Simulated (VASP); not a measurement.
# How long does r²SCAN take for YTl4P?

The system is a crystal of composition YTl4P. A run at the r²SCAN level (6 atoms, 6×6×6 k mesh) needed 16 min in VASP, with 1 MPI rank on an AMD EPYC (Zen 5).

Cell: 6 atoms, space group P-6m2, edges of 6.595, 6.595 and 5.451 Å, angles of 90°, 90° and 120°, 34.21 Å³ per atom. Single points with forces and stress, computed with VASP 6.6.1. Settings: a 6×6×6 k mesh; no spin polarisation. Each one ran with 1 MPI rank on an AMD EPYC (Zen 5).

| Method | Basis | Gap (eV) | Pressure (GPa) | Largest force (eV/Å) | Wall time |
| --- | --- | --- | --- | --- | --- |
| PBE | PAW (P, Tl_d, Y_sv), 500 eV | none | 0.0 | 0.006 | 4.9 min |
| r²SCAN | PAW (P, Tl_d, Y_sv), 550 eV | none | −0.9 | 0.025 | 16 min |

No ratio is drawn from the two times, since the runs differ in settings. The time of r²SCAN includes a first step with PBE, which took 3.9 min.

Each step of the r²SCAN run was launched with `mpirun -np 1 vasp_std > vasp.out`.

Each time is the wall time of a single run on a shared host, where other jobs can slow it. The results hold for the settings shown, and need not be converged.
